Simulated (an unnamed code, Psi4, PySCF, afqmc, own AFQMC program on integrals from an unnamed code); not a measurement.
What PBE cost for HSe

HSe has 2 atoms, and is taken here with a charge of +1 and with spin multiplicity 1.

Neighbour distances: Se–H 1.49 Å. The geometry need not be a minimum. Single points, computed with the unnamed code.

Method         Basis                       Energy (hartree)  Correlation energy (hartree)  Wall time  Hardware                   Notes
PBE            aug-cc-pVDZ (45 functions)  −2401.34981       –                             2.6 s      1 thread, Arm Neoverse V2  unrestricted
r²SCAN         aug-cc-pVDZ (45 functions)  −2401.69951       –                             8.5 s      1 thread, Arm Neoverse V2  unrestricted
HF             aug-cc-pVDZ (45 functions)  −2400.04156       –                             0.78 s     1 thread, Arm Neoverse V2  unrestricted
B3LYP          aug-cc-pVDZ (45 functions)  −2401.75099       –                             3.5 s      1 thread, Arm Neoverse V2  unrestricted
PBE0           aug-cc-pVDZ (45 functions)  −2401.42849       –                             2.8 s      1 thread, Arm Neoverse V2  unrestricted
ωB97M-V        aug-cc-pVDZ (45 functions)  −2401.57705       –                             8.0 s      1 thread, Arm Neoverse V2  unrestricted
B2PLYP         aug-cc-pVDZ (45 functions)  −2401.29251       –                             2.6 s      1 thread, Arm Neoverse V2  14 frozen orbitals; unrestricted
MP2            pcseg-2 (57 functions)      −2400.18755       −0.09765                      1.9 s      1 thread, Arm Neoverse V1  14 frozen orbitals; unrestricted; also forces
RPA@PBE        aug-cc-pVDZ (45 functions)  −2400.19876       −0.17119                      3.7 s      1 thread, Arm Neoverse V2  14 frozen orbitals; unrestricted
MRCISD+Q(2,2)  aug-cc-pVDZ (45 functions)  −2400.11681       –                             1.1 s      1 thread, Arm Neoverse V1  frozen core
CCSD(T)        aug-cc-pVDZ (45 functions)  −2400.10970       −0.13005                      1.0 s      1 thread, Arm Neoverse V2  14 frozen orbitals
CCSD(T)        def2-QZVPP (119 functions)  −2400.22394       −0.16675                      7.0 s      1 thread, Arm Neoverse V2  14 frozen orbitals
full CI        aug-cc-pVDZ (45 functions)  −2400.11573       –                             23 s       1 thread, Arm Neoverse V2  14 frozen orbitals

No ratio to PBE/aug-cc-pVDZ is drawn for the higher levels, because of different hardware or settings or searches for a lower state. Some correlated runs don't start from the lowest Hartree–Fock determinant. ⟨S²⟩ of the unrestricted determinant reaches 1.03, against 0.00 for a pure spin state.

Another geometry was used too. Neighbour distances: Se–H 1.47 Å. Single points, computed with PySCF 2.14.0. Settings: cc-pVTZ (57 functions). Each one ran with 1 thread of an Arm Neoverse V1.

Method   Energy (hartree)  Correlation energy (hartree)  HOMO–LUMO gap (eV)  Notes
B3LYP    −2401.77700       –                             0.84
B2PLYP   −2401.34698       –                             –                   9 frozen orbitals
CCSD(T)  −2400.27224       −0.21828                      –                   9 frozen orbitals
CCSDT    −2400.28023       −0.22626                      –                   9 frozen orbitals

CCSDT lies 7.99 millihartree below CCSD(T).

Neighbour distances: Se–H 1.49 Å. Single point, computed with afqmc (an in-house AFQMC program). Settings: cc-pVTZ (57 functions); 6 correlated electrons; integrals made beforehand. AFQMC/CISD (phaseless, with the CISD trial state; statistical error 0.68 millihartree) result: energy −2400.21521 hartree.

Neighbour distances: Se–H 1.47 Å. Single points, run with Psi4 1.11. Settings: cc-pVTZ (57 functions). Each run used 1 thread of an Intel Xeon Platinum 8223CL (Skylake/Cascade Lake).

Method      Energy (hartree)  Correlation energy (hartree)  HOMO–LUMO gap (eV)  Notes
HF          −2400.05397       –                             8.62
ωB97M-V     −2401.60672       –                             6.17
DSD-PBEP86  −2400.87712       –                             –                   9 frozen orbitals; density fitting for correlation
MP2         −2400.23430       −0.18033                      –                   9 frozen orbitals
MP3         −2400.25108       −0.19711                      –                   9 frozen orbitals
CCSD(T)     −2400.27224       −0.21828                      –                   9 frozen orbitals

MP2 gives 83 % of the correlation energy of CCSD(T).

The CCSDT/cc-pVTZ run was launched with:
    OMP_NUM_THREADS=1 python input.py

Each time is the wall time of a single run on a host shared with other jobs, which makes it rough. The times of the unnamed code are those of a development build of December 2026. Unless noted, its times include a search for a lower state from other starts. Results belong to these settings; their convergence is not shown here.
